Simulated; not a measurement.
# How long does r²SCAN take for C5H4FNSi?

C5H4FNSi (SMILES N#CC1=C[SiH2]C(F)=C1) has 12 atoms, and is taken here as neutral and with spin multiplicity 1. A run at the r²SCAN-D4/def2-SVP level (136 basis functions) took 6.3 s, on 2 threads of an AMD EPYC (Zen 3). Every run below took under ten seconds.

Neighbour distances include: Si–C 1.89 to 1.91 Å, C–F 1.34 Å, C–N 1.15 Å, C–C 1.34 to 1.46 Å. Single points, run with an electronic-structure code. Each run used 2 threads of an AMD EPYC (Zen 3).
- r²SCAN-D4 (def2-SVP, 136 functions; no search from other starts): 6.3 s; energy −636.39039 hartree, HOMO–LUMO gap 3.06 eV
- HF (STO-3G, 48 functions): 0.92 s; energy −626.67151 hartree

No cost ratio is given, since the runs differ in settings.

The r²SCAN-D4/def2-SVP run was launched with `dft run input.yaml --threads 2 --pin off --max-ram 5220MiB --events-out events.jsonl --progress --plain --runs-dir runs`.

Times are wall-clock times, each measured once on a host shared with other jobs, which makes it rough. The program was a development build of December 2026, and later builds may differ in speed. Unless noted, its times include a search for a lower state from other starts. The results hold for the settings shown, and need not be converged.
